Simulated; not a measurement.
# How long does HSE06 take for NbSi17N24?

The system is a supercell of composition NbSi17N24 with a charge of −1 per cell. A run at the HSE06 level (42 atoms, 1×1×1 shifted k mesh) took 24 s, on 8 threads of an AMD EPYC 9R45 (Zen 5), building on an earlier run. Every run below took under a minute.

Cell: 42 atoms, edges of 7.663, 7.663 and 8.778 Å, angles of 90°, 90° and 120°, 10.63 Å³ per atom. Single points with forces, run with an electronic-structure code. Settings: spin-polarised; total moment held. Hardware for each run: 8 threads of an AMD EPYC 9R45 (Zen 5).
- PBE (plane waves to 420 eV with PAW (an earlier set); 2×2×2 shifted mesh; started from an earlier run; also populations, field gradients and analysis of states): 6.6 s; gap 0.92 eV, largest force 0.157 eV/Å, net moment 2.00 μB
- r²SCAN (plane waves to 500 eV with PAW (an earlier set); 1×1×1 shifted mesh): 6.2 s; gap 1.55 eV, largest force 0.481 eV/Å, net moment 2.00 μB
- HSE06 (plane waves to 420 eV with PAW (an earlier set); 1×1×1 shifted mesh; started from an earlier run; also populations, field gradients and analysis of states): 24 s; gap 2.47 eV, largest force 0.420 eV/Å, net moment 2.00 μB

No ratio to PBE is drawn for r²SCAN or HSE06, since the runs differ in settings.

The HSE06 run was launched with `dft run input.yaml --threads 8 --pin off --max-ram 18841MiB --backend cpu --events-out ev --progress --plain --runs-dir out`.

Times are wall-clock times, each measured once on a host shared with other jobs, which makes it rough. The times of the program are those of a development build of December 2026. With spin, its times can include a search for a lower state. Gaps lie between the cell's highest filled and lowest empty level on the k mesh. The 1×1×1 mesh is coarse, and a denser one would cost more. Results belong to these settings; their convergence is not shown here.
